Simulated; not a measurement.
# Timings for CHF2S: HF and r²SCAN

CHF2S (SMILES [F-].[H][S+]=[C-]F) has 5 atoms, and is taken here with a charge of −1 and with spin multiplicity 1. A run at the r²SCAN-D4/def2-SVPD level (101 basis functions) finished in 1.0 s, on 1 thread of an Intel Xeon 6975P-C (Granite Rapids).

Neighbour distances: C–S 1.67 Å, C–F 1.40 Å, S–H 1.33 Å. No bond of normal length joins CHFS and F, which come within 2.23 Å. Single points, run with an electronic-structure code. Each one ran with 1 thread of an Intel Xeon 6975P-C (Granite Rapids).

| Method | Basis | Energy (hartree) | HOMO–LUMO gap (eV) | Wall time | Notes |
| --- | --- | --- | --- | --- | --- |
| r²SCAN-D4 | def2-SVPD (101 functions) | −636.10240 | 3.01 | 1.0 s | no search from other starts |
| HF | STO-3G (25 functions) | −626.75258 | – | 0.10 s |  |

No ratio is drawn from the two times, since the runs differ in settings.

The r²SCAN-D4/def2-SVPD run was launched with `dft run input.yaml --threads 1 --pin off --max-ram 2610MiB --events-out events.jsonl --progress --plain --runs-dir runs`.

Times are wall-clock times, each measured once on a shared host, where other jobs can slow it. The program was a development build of December 2026, and later builds may differ in speed. Unless noted, its times include a search for a lower state from other starts. Results belong to these settings; their convergence is not shown here.
